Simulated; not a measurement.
# COS2Te at 2 levels of theory: results, times and hardware

COS2Te (SMILES S=c1os[te]1) has 5 atoms, and is taken here as neutral and with spin multiplicity 1. A run at the r²SCAN-D4/def2-SVP level (90 basis functions) needed 3.6 s, on 1 thread of an Arm Neoverse V1. Every run below took under ten seconds.

Neighbour distances include: Te–S 2.43 Å, C–Te 2.19 Å, S–O 1.71 Å, C–S 1.60 Å. Single points, computed with an electronic-structure code. Each run used 1 thread of an Arm Neoverse V1.
- r²SCAN-D4 (def2-SVP, 90 functions; no search from other starts; core potential): 3.6 s; energy −1177.33550 hartree
- HF (STO-3G, 55 functions): 1.2 s; energy −7444.67652 hartree

No cost ratio is given, since the runs differ in settings.

The r²SCAN-D4/def2-SVP run was launched with `dft run input.yaml --threads 1 --pin off --max-ram 2610MiB --events-out events.jsonl --progress --plain --runs-dir runs`.

Times are wall-clock times, each measured once on a shared host, where other jobs can slow it. The times of the program are those of a development build of December 2026. Unless noted, its times include a search for a lower state from other starts. Results belong to these settings; their convergence is not shown here.
